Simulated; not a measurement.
# B4N4: results and run times by method

B4N4 has 8 atoms, and is taken here as neutral and with spin multiplicity 1. A run at the CCSD(T)/def2-TZVPP level (248 basis functions) took 5.4 min, on 4 threads of an Arm Neoverse V2, building on an earlier run. Every run below took under ten minutes.

Neighbour distances: B–N 1.34 Å. Single points, run with an electronic-structure code. Settings: no search from other starts; started from an earlier run. Hardware for each run: 4 threads of an Arm Neoverse V2.

| Method | Basis | Energy (hartree) | Correlation energy (hartree) | HOMO–LUMO gap (eV) | Wall time | Notes |
| --- | --- | --- | --- | --- | --- | --- |
| BLYP-D4 | def2-TZVP (248 functions) | −318.63691 | – | 3.89 | 1.9 s |  |
| PBE-D4 | def2-TZVP (248 functions) | −318.29540 | – | 3.92 | 1.8 s |  |
| r²SCAN-D4 | def2-TZVP (248 functions) | −318.51562 | – | 4.52 | 3.2 s |  |
| HF | def2-TZVP (248 functions) | −316.83342 | – | 12.22 | 1.2 s |  |
| PBE0-D4 | def2-TZVP (248 functions) | −318.30672 | – | 6.11 | 4.0 s | also forces |
| ωB97X-V | def2-TZVP (248 functions) | −318.59127 | – | 10.55 | 6.0 s |  |
| MP2 | def2-TZVP (248 functions) | −317.92682 | −1.09339 | – | 2.5 s | 8 frozen orbitals |
| RPA@PBE | def2-TZVP (248 functions) | −318.44424 | −1.69110 | – | 4.6 s | 8 frozen orbitals |
| CCSD(T) | def2-TZVPP (248 functions) | −317.99161 | −1.15818 | – | 5.4 min | 8 frozen orbitals |

No ratio to PBE-D4/def2-TZVP is drawn for the higher levels, because of different settings or a start from an earlier run.

The CCSD(T)/def2-TZVPP run was launched with `dft run in.yaml --threads 4 --pin off --events-out ev --progress --plain --max-ram 4787MiB`.

Each time is the wall time of a single run on a shared host, where other jobs can slow it. The times of the program are those of a development build of December 2026. The results hold for the settings shown, and need not be converged.
